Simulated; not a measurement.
# Timings for TaS4: PBE, PBE0 and more

TaS4 has 5 atoms, and is taken here with a charge of −3 and with spin multiplicity 3, which need not be its ground state. A run at the PBE0-D4/def2-TZVPD level (227 basis functions) took 58 s, on 4 threads of an Arm Neoverse V2.

Neighbour distances: Ta–S 2.35 Å. Single points, run with an electronic-structure code. Settings: def2-TZVPD (227 functions); unrestricted; no search from other starts; core potential. Each one ran with 4 threads of an Arm Neoverse V2.

| Method | Energy (hartree) | Wall time | Notes |
| --- | --- | --- | --- |
| PBE-D4 | −1649.25020 | 43 s | started from an earlier run |
| r²SCAN-D4 | −1649.80324 | 81 s | started from an earlier run |
| PBE0-D4 | −1649.30397 | 58 s |  |

No ratio to PBE-D4 is drawn for r²SCAN-D4 or PBE0-D4, because of different settings or a start from an earlier run. The highest filled level lies above zero in at least one run, where the extra charge is then held only by the finite basis.

The PBE0-D4 run was launched with `dft run in.yaml --threads 4 --pin off --events-out ev --progress --plain --max-ram 3916MiB`.

Times are wall-clock times, each measured once on a host shared with other jobs, which makes it rough. The times of the program are those of a development build of December 2026. Results belong to these settings; their convergence is not shown here.
